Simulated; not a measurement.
# C2H6KO: results and run times by method

C2H6KO has 10 atoms, and is taken here with a charge of +1 and with spin multiplicity 1. A run at the CCSD(T)/def2-TZVPPD level (252 basis functions) finished in 1.8 min, on 4 threads of an Arm Neoverse V2.

Neighbour distances include: K–O 2.34 Å, K–C 3.41 Å, C–O 1.44 Å, C–C 1.51 Å. Single points, computed with an electronic-structure code. Settings: def2-TZVPPD (252 functions). Hardware for each run: 4 threads of an Arm Neoverse V2.

| Method | Energy (hartree) | Correlation energy (hartree) | HOMO–LUMO gap (eV) | Wall time | Notes |
| --- | --- | --- | --- | --- | --- |
| PBE-D4 | −754.46935 | – | – | 1.9 s |  |
| r²SCAN-D4 | −754.75823 | – | – | 3.9 s |  |
| B3LYP-D4 | −754.90914 | – | – | 2.7 s |  |
| PBE0-D4 | −754.53495 | – | 7.97 | 2.5 s |  |
| ωB97M-V | −754.78193 | – | – | 9.5 s |  |
| CCSD(T) | −754.00217 | −0.82244 | – | 1.8 min | 8 frozen orbitals |

At the same numerical settings on the same kind of machine, r²SCAN-D4 took about 2.0 times as long as PBE-D4, ωB97M-V about 4.9 times and CCSD(T) about 55 times.

The CCSD(T) run was launched with `dft run in.yaml --threads 4 --pin off --events-out ev --progress --plain --max-ram 9574MiB`.

Times are wall-clock times, each measured once on a host shared with other jobs, which makes it rough. The program was a development build of December 2026, and later builds may differ in speed. Unless noted, its times include a search for a lower state from other starts. The results hold for the settings shown, and need not be converged.
